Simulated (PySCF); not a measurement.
# What PBE and MP2 cost for Si2H8OF2

Si2H8OF2 has 13 atoms, and is taken here as neutral and with spin multiplicity 1. A run at the MP2/def2-QZVPP level (551 basis functions) took 14 s in PySCF, on 2 threads of an Intel Xeon 6975P-C (Granite Rapids).

Neighbour distances include: Si–F 1.73 Å, Si–O 1.71 to 1.85 Å, Si–H 1.47 to 1.55 Å, F–H 0.96 Å. No bond of normal length joins Si2H7OF and HF, which come within 1.51 Å. The geometry comes from a search for a transition state. Single points, computed with PySCF 2.14.0. Settings: density fitting. Hardware for each run: 2 threads of an Intel Xeon 6975P-C (Granite Rapids).

| Method | Basis | Energy (hartree) | Correlation energy (hartree) | HOMO–LUMO gap (eV) | Dipole (D) | Wall time | Notes |
| --- | --- | --- | --- | --- | --- | --- | --- |
| PBE-D4 | def2-TZVPP (289 functions) | −858.34500 | – | 5.34 | 2.29 | 19 s |  |
| SVWN5 | def2-TZVPP (289 functions) | −854.75508 | – | 5.11 | 2.31 | 12 s |  |
| r²SCAN-D4 | def2-TZVPP (289 functions) | −858.75293 | – | 6.03 | 2.36 | 29 s |  |
| B3LYP-D4 | def2-TZVPP (289 functions) | −858.99393 | – | 7.08 | 2.48 | 14 s |  |
| PBE0-D4 | def2-TZVPP (289 functions) | −858.40793 | – | 7.46 | 2.45 | 15 s |  |
| ωB97M-V | def2-TZVPP (289 functions) | −858.79038 | – | 11.35 | 2.48 | 81 s |  |
| PBE-QIDH | def2-TZVPP (289 functions) | −858.20674 | – | – | – | 18 s | 13 frozen orbitals |
| MP2 | def2-QZVPP (551 functions) | −857.65493 | −1.14768 | – | – | 14 s | 13 frozen orbitals |
| CCSD(T) | def2-TZVP (215 functions) | −857.57881 | −1.10845 | – | – | 10 min | 13 frozen orbitals |

At the same numerical settings on the same kind of machine, r²SCAN-D4/def2-TZVPP took about 1.5 times as long as PBE-D4/def2-TZVPP, ωB97M-V/def2-TZVPP about 4.3 times and PBE-QIDH/def2-TZVPP about as long. No ratio to PBE-D4/def2-TZVPP is drawn for MP2/def2-QZVPP or CCSD(T)/def2-TZVP, since the runs differ in settings.

The MP2/def2-QZVPP run was launched with `python input.py`.

Each time is the wall time of a single run on a shared host, where other jobs can slow it. The results hold for the settings shown, and need not be converged.
